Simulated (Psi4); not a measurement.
# C2HFN: results and run times by method

C2HFN has 5 atoms, and is taken here with a charge of +2 and with spin multiplicity 2. A run at the CCSD/aug-cc-pVDZ level (101 basis functions) took 1.9 min in Psi4, on 1 thread of an Intel Xeon Platinum 8488C (Sapphire Rapids). Every run below took under five minutes.

Neighbour distances: C–F 1.24 Å, C–N 1.33 to 1.34 Å, C–C 1.37 Å, C–H 1.08 Å. Single points, run with Psi4 1.11. Settings: aug-cc-pVDZ (101 functions); unrestricted.

| Method | Energy (hartree) | Correlation energy (hartree) | Wall time | Hardware | Notes |
| --- | --- | --- | --- | --- | --- |
| PBE | −230.03126 | – | 17 s | 1 thread, Intel Xeon 6975P-C (Granite Rapids) |  |
| CCSD | −229.70400 | −0.58064 | 1.9 min | 1 thread, Intel Xeon Platinum 8488C (Sapphire Rapids) | 4 frozen orbitals |

No cost ratio is given, since the runs differ in hardware and settings. The T1 diagnostic reaches 0.050, so coupled cluster is less dependable here than usual.

The CCSD run was launched with `psi4 -n 1 input.inp input.out`.

Each time is the wall time of a single run on a shared host, where other jobs can slow it. Results belong to these settings; their convergence is not shown here.
